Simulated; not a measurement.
Y31N31: results and run times by method

The system is a supercell of composition Y31N31. A run at the HSE06 level (62 atoms, 1×1×1 shifted k mesh) took 6.5 min, on 7 threads of an Arm Neoverse V2.

Cell: 62 atoms, edges of 9.713 Å, angles of 90°, 14.78 Å³ per atom. Single point with forces, populations and analysis of states, run with an electronic-structure code. Settings: plane waves to 420 eV with PAW; a 1×1×1 shifted k mesh; no spin polarisation; symmetry off. HSE06 took 6.5 min on 7 threads of an Arm Neoverse V2. Result: gap 1.31 eV, largest force 0.286 eV/Å.

Starting cell: 62 atoms, edges of 9.713 Å, angles of 90°, 14.78 Å³ per atom. Its atoms' positions may differ from those above. Relaxation of the atoms, computed with an electronic-structure code. Further output: populations. Settings: plane waves to 420 eV with PAW; a 1×1×1 shifted k mesh; no spin polarisation; symmetry off. PBEsol took 83 s on 7 threads of an Arm Neoverse V2. Result: gap 0.20 eV.

The HSE06 run was launched with:
    dft run in.yaml --threads 7 --pin off --max-ram 13300MiB --runs-dir r --events-out ev --progress --plain

Each time is the wall time of a single run on a shared host, where other jobs can slow it. The times of the program are those of a development build of December 2026. Gaps lie between the cell's highest filled and lowest empty level on the k mesh. The results hold for the settings shown, and need not be converged.
